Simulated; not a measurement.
C6H7ClO: results and run times by method

C6H7ClO (SMILES CC(O)=CC1(Cl)C=C1) has 15 atoms, and is taken here as neutral and with spin multiplicity 1. A run at the CCSD(T)/def2-SVP level (151 basis functions) took 1.9 min, on 2 threads of an Intel Xeon at 2.5 GHz (Skylake/Cascade Lake). Every run below took under five minutes.

Neighbour distances include: C–Cl 1.86 Å, C–O 1.34 Å, C–C 1.31 to 1.49 Å, O–H 0.97 Å. Single points, run with an electronic-structure code. Each one ran with 2 threads of an Intel Xeon at 2.5 GHz (Skylake/Cascade Lake).

Method   Basis                       Energy (hartree)  Correlation energy (hartree)  Wall time  Notes
MP2      def2-TZVPP (357 functions)  −767.05750        −1.39599                      46 s       12 frozen orbitals
CCSD(T)  def2-SVP (151 functions)    −766.38037        −1.22208                      1.9 min    12 frozen orbitals

No cost ratio is given, since the runs differ in settings.

Another geometry was used too. Neighbour distances include: C–Cl 1.80 Å, C–O 1.37 Å, C–C 1.31 to 1.50 Å, O–H 0.96 Å. Single point, run with an electronic-structure code. Settings: def2-SVP (151 functions); no search from other starts. r²SCAN-D4 took 7.2 s on 2 threads of an Intel Xeon at 2.5 GHz (Skylake/Cascade Lake). Result: energy −767.58862 hartree, HOMO–LUMO gap 4.48 eV.

The CCSD(T)/def2-SVP run was launched with:
    dft run input.yaml --threads 2 --pin off --max-ram 5220MiB --events-out events.jsonl --progress --plain --runs-dir runs

Times are wall-clock times, each measured once on a shared host, where other jobs can slow it. The times of the program are those of a development build of December 2026. Unless noted, its times include a search for a lower state from other starts. Results belong to these settings; their convergence is not shown here.
